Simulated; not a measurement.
# What r²SCAN0 and PBE0-DH cost for C2H9NSi

C2H9NSi (SMILES NCC[SiH3]) has 13 atoms, and is taken here as neutral and with spin multiplicity 3, which need not be its ground state. A run at the PBE0-DH/6-31G* level (78 basis functions) needed 4.9 s, on 4 threads of an Intel Xeon Platinum 8488C (Sapphire Rapids). Every run below took under ten seconds.

Neighbour distances include: Si–C 1.88 Å, C–N 1.46 Å, C–C 1.52 Å, Si–H 1.49 Å. Single points, run with an electronic-structure code. Settings: unrestricted. Each one ran with 4 threads of an Intel Xeon Platinum 8488C (Sapphire Rapids).
- r²SCAN0 (6-31++G**, 130 functions; density fitting): 3.2 s; energy −425.52857 hartree
- PBE0-DH (6-31G*, 78 functions; 8 frozen orbitals): 4.9 s; energy −425.24631 hartree

No ratio is drawn from the two times, since the runs differ in settings.

The PBE0-DH/6-31G* run was launched with `dft run in.yaml --threads 4 --pin off --events-out ev --progress --plain --max-ram 10444MiB`.

Times are wall-clock times, each measured once on a host shared with other jobs, which makes it rough. The program was a development build of December 2026, and later builds may differ in speed. Unless noted, its times include a search for a lower state from other starts. The results hold for the settings shown, and need not be converged.
